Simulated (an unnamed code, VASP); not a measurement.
# Timings for C2NH15O6: PBE and r²SCAN

The system is a disordered cell of composition C2NH15O6. A run at the r²SCAN-D3(BJ) level (24 atoms, 1×1×1 k mesh) took 2.4 min in VASP, with 1 MPI rank on an AMD EPYC (Zen 3).

Starting cell: 24 atoms, edges of 7.028 Å, angles of 90°, 14.46 Å³ per atom. Relaxation of the atoms, computed with the unnamed code. Settings: plane waves to 420 eV with PAW; a 1×1×1 k mesh; no spin polarisation; PBE-D3(BJ). Result: gap 4.88 eV.

Another structure of this composition: 24 atoms, edges of 6.242 Å, angles of 90°, 10.14 Å³ per atom. Single point with forces and stress, computed with VASP 6.6.1. Settings: plane waves to 580 eV with PAW (C, H, N, O); a 1×1×1 k mesh; no spin polarisation. r²SCAN-D3(BJ) took 2.4 min with 1 MPI rank on an AMD EPYC (Zen 3). Result: pressure −0.1 GPa, largest force 3.025 eV/Å.

The forces show that the atoms are well away from equilibrium. The time of r²SCAN-D3(BJ) includes a first step with PBE, which took 36 s.

Each step of the r²SCAN-D3(BJ) run was launched with `mpirun -np 1 vasp_gam > vasp.out`.

Each time is the wall time of a single run on a host shared with other jobs, which makes it rough. The unnamed code was a development build of December 2026. Gaps lie between the cell's highest filled and lowest empty level on the k mesh. The 1×1×1 mesh is coarse, and a denser one would cost more. Results belong to these settings; their convergence is not shown here.
